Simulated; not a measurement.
# Timings for Rb2SiF6: PBE and r²SCAN

The system is a crystal of composition Rb2SiF6. A relaxation of cell and atoms at the r²SCAN level (9 atoms, 6×6×6 k mesh) took 2.0 min, on 1 thread of an Arm Neoverse N1. Every run below took under five minutes.

Starting cell: 9 atoms, space group Fm-3m, edges of 6.081 Å, angles of 60°, 17.67 Å³ per atom. Relaxations of cell and atoms, run with an electronic-structure code. Settings: a 6×6×6 k mesh; no spin polarisation.

| Method | Basis | Relaxed volume (Å³/atom) | Gap (eV) | Wall time | Hardware |
| --- | --- | --- | --- | --- | --- |
| PBE | PAW, 420 eV | 17.91 | 6.95 | 18 s | 1 thread, Intel Xeon Platinum 8259CL (Cascade Lake) |
| r²SCAN | PAW, 500 eV | 16.46 | 8.29 | 2.0 min | 1 thread, Arm Neoverse N1 |

No cost ratio is given, since the runs differ in hardware and settings.

The r²SCAN run was launched with `dft run input.yaml --threads 1 --pin off --max-ram 2560MiB --backend cpu --events-out ev --progress --plain --runs-dir out`.

Times are wall-clock times, each measured once on a host shared with other jobs, which makes it rough. The times of the program are those of a development build of December 2026. Gaps are read on the k mesh, which can miss the band edges. The results hold for the settings shown, and need not be converged.
